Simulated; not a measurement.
CH2Al: results and run times by method

CH2Al has 4 atoms, and is taken here with a charge of +1 and with spin multiplicity 1. A run at the CCSDT(Q)/cc-pVTZ level (92 basis functions) needed 6.0 s, on one NVIDIA H100 GPU and 2 threads of an AMD EPYC 7R13 (Zen 3). Every run below took under a minute.

Neighbour distances: Al–C 1.97 Å, C–H 1.09 Å. Single points, computed with an electronic-structure code.

Method    Basis                       Energy (hartree)  Correlation energy (hartree)  Wall time  Hardware                                            Notes
PBE       cc-pVTZ (92 functions)      −281.17222        –                             6.5 s      1 thread, AMD EPYC 7R13 (Zen 3)                     unrestricted
r²SCAN    cc-pVTZ (92 functions)      −281.31665        –                             15 s       1 thread, AMD EPYC 7R13 (Zen 3)                     unrestricted
HF        cc-pVTZ (92 functions)      −280.63765        –                             2.6 s      1 thread, AMD EPYC 7R13 (Zen 3)                     unrestricted
B3LYP     cc-pVTZ (92 functions)      −281.39008        –                             7.5 s      1 thread, AMD EPYC 7R13 (Zen 3)                     unrestricted
PBE0      cc-pVTZ (92 functions)      −281.20148        –                             7.5 s      1 thread, AMD EPYC 7R13 (Zen 3)                     unrestricted
ωB97M-V   cc-pVTZ (92 functions)      −281.32568        –                             20 s       1 thread, AMD EPYC 7R13 (Zen 3)                     unrestricted
B2PLYP    cc-pVTZ (92 functions)      −281.21295        –                             12 s       1 thread, AMD EPYC 7R13 (Zen 3)                     6 frozen orbitals; unrestricted
RPA@PBE   cc-pVTZ (92 functions)      −280.96274        −0.34415                      13 s       1 thread, AMD EPYC 7R13 (Zen 3)                     6 frozen orbitals; unrestricted
CCSD(T)   cc-pVTZ (92 functions)      −280.80281        −0.21299                      2.4 s      1 thread, AMD EPYC 7R13 (Zen 3)                     6 frozen orbitals
CCSD(T)   def2-QZVPP (187 functions)  −280.81722        −0.22186                      11 s       1 × NVIDIA H100 + 1 thread, AMD EPYC 7R13 (Zen 3)   6 frozen orbitals
CCSDT(Q)  cc-pVTZ (92 functions)      −280.80467        −0.21485                      6.0 s      1 × NVIDIA H100 + 2 threads, AMD EPYC 7R13 (Zen 3)  6 frozen orbitals
CCSDTQ    6-31G (26 functions)        −280.65451        −0.12357                      8.0 s      1 thread, AMD EPYC 7R13 (Zen 3)                     6 frozen orbitals
full CI   6-31G (26 functions)        −280.67806        –                             5.5 s      1 × NVIDIA H100 + 2 threads, AMD EPYC 7R13 (Zen 3)  6 frozen orbitals

No ratio to PBE/cc-pVTZ is drawn for the higher levels, because of different hardware or settings or searches for a lower state. ⟨S²⟩ of the unrestricted determinant reaches 1.02, against 0.00 for a pure spin state. CCSDT(Q)/cc-pVTZ lies 1.86 millihartree below CCSD(T)/cc-pVTZ.

The CCSDT(Q)/cc-pVTZ run was launched with:
    dft run in.yaml --threads 2 --pin off --events-out ev --progress --plain --max-ram 16896MiB --backend cuda --devices 0, --max-vram 18GiB

Times are wall-clock times, each measured once on a host shared with other jobs, which makes it rough. Other jobs may have used the GPU too. The program was a development build of December 2026, and later builds may differ in speed. Unless noted, its times include a search for a lower state from other starts. The results hold for the settings shown, and need not be converged.
